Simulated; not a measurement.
How long does CCSD(T) take for GeSiH5OCl?

GeSiH5OCl (SMILES O[SiH2][GeH2][Cl]) has 9 atoms, and is taken here as neutral and with spin multiplicity 1. A run at the CCSD(T)/def2-SVP level (107 basis functions) finished in 17 s, on 2 threads of an AMD EPYC (Zen 3).

Neighbour distances include: Ge–Cl 2.20 Å, Ge–Si 2.39 Å, Si–O 1.68 Å, Ge–H 1.55 Å. Single points, computed with an electronic-structure code. Each run used 2 threads of an AMD EPYC (Zen 3).

Method   Basis                       Energy (hartree)  Correlation energy (hartree)  Wall time  Notes
MP2      def2-TZVPP (233 functions)  −2902.53232       −0.81054                      13 s       20 frozen orbitals
CCSD(T)  def2-SVP (107 functions)    −2901.79507       −0.70379                      17 s       20 frozen orbitals

No cost ratio is given, since the runs differ in settings.

Another geometry was used too. Neighbour distances include: Ge–Cl 2.11 Å, Ge–Si 2.35 Å, Si–O 1.62 Å, Ge–H 1.52 to 1.53 Å. Single point, run with an electronic-structure code. Settings: def2-SVP (107 functions); no search from other starts. r²SCAN-D4 took 1.5 s on 2 threads of an Intel Xeon Gold 6455B (Sapphire Rapids). Result: energy −2904.33879 hartree, HOMO–LUMO gap 5.94 eV.

The CCSD(T)/def2-SVP run was launched with:
    dft run input.yaml --threads 2 --pin off --max-ram 5220MiB --events-out events.jsonl --progress --plain --runs-dir runs

Each time is the wall time of a single run on a host shared with other jobs, which makes it rough. The program was a development build of December 2026, and later builds may differ in speed. Unless noted, its times include a search for a lower state from other starts. Results belong to these settings; their convergence is not shown here.
